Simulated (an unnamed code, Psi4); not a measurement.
# How long does CCSD(T) take for Si2H3O?

Si2H3O has 6 atoms, and is taken here as neutral and with spin multiplicity 2. A run at the CCSD(T)/def2-TZVPP level (157 basis functions) needed 60 s in the unnamed code, on 2 threads of an Arm Neoverse V1. Every run below took under five minutes.

Neighbour distances: Si–O 1.64 to 1.65 Å, Si–H 1.48 to 1.49 Å. Single points, computed with the unnamed code. Settings: def2-TZVPP (157 functions); unrestricted. Each run used 2 threads of an Arm Neoverse V1.

| Method | Energy (hartree) | Correlation energy (hartree) | Wall time | Notes |
| --- | --- | --- | --- | --- |
| PBE-D4 | −655.68322 | – | 8.5 s |  |
| r²SCAN-D4 | −655.97129 | – | 18 s |  |
| B3LYP-D4 | −656.11960 | – | 14 s |  |
| PBE0-D4 | −655.73854 | – | 11 s |  |
| ωB97M-V | −655.99982 | – | 37 s |  |
| CCSD(T) | −655.04352 | −0.48648 | 60 s | 11 frozen orbitals |

No ratio to PBE-D4 is drawn for the higher levels, because of different settings or searches for a lower state.

Another geometry was used too. Neighbour distances: Si–O 1.63 to 1.66 Å, Si–H 1.48 Å. Single point, computed with Psi4 1.11. Settings: def2-TZVP (123 functions); unrestricted; density fitting; density fitting for correlation; MP2 (11 frozen orbitals). Result: energy −654.97844 hartree, correlation energy −0.42238 hartree.

The CCSD(T)/def2-TZVPP run was launched with `dft run in.yaml --threads 2 --pin off --events-out ev --progress --plain --max-ram 4352MiB`.

Each time is the wall time of a single run on a host shared with other jobs, which makes it rough. The times of the unnamed code are those of a development build of December 2026. Unless noted, its times include a search for a lower state from other starts. The results hold for the settings shown, and need not be converged.
